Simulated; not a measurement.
# Cs3 at 9 levels of theory: results, times and hardware

Cs3 has 3 atoms, and is taken here with a charge of +1 and with spin multiplicity 5, which need not be its ground state. A run at the CCSD(T)/def2-TZVPP level (108 basis functions) needed 23 s, on 2 threads of an Arm Neoverse V1, building on an earlier run. Every run below took under five minutes.

Neighbour distances: Cs–Cs 4.77 Å. Single points, run with an electronic-structure code. Settings: unrestricted; no search from other starts; core potential; started from an earlier run. Each run used 2 threads of an Arm Neoverse V1.

| Method | Basis | Energy (hartree) | Correlation energy (hartree) | Wall time | Notes |
| --- | --- | --- | --- | --- | --- |
| LDA | def2-TZVP (87 functions) | −59.65281 | – | 7.0 s |  |
| PBE | def2-TZVP (87 functions) | −59.87719 | – | 15 s |  |
| r²SCAN | def2-TZVP (87 functions) | −59.86805 | – | 28 s |  |
| r²SCANh | def2-TZVP (87 functions) | −59.83913 | – | 32 s |  |
| ωB97M-V | def2-TZVP (87 functions) | −59.59644 | – | 98 s |  |
| ωB97X-V | def2-TZVP (87 functions) | −59.76451 | – | 90 s |  |
| MP2 | def2-TZVP (87 functions) | −59.26544 | −0.28416 | 1.8 s | no frozen orbitals |
| RPA@PBE | def2-TZVP (87 functions) | −59.48508 | −0.59346 | 12 s | no frozen orbitals |
| CCSD(T) | def2-TZVPP (108 functions) | −59.43662 | −0.45263 | 23 s | no frozen orbitals |

No ratio to PBE/def2-TZVP is drawn for the higher levels, because of different settings or a start from an earlier run.

The CCSD(T)/def2-TZVPP run was launched with `dft run in.yaml --threads 2 --pin off --events-out ev --progress --plain --max-ram 4352MiB`.

Each time is the wall time of a single run on a host shared with other jobs, which makes it rough. The program was a development build of December 2026, and later builds may differ in speed. The results hold for the settings shown, and need not be converged.
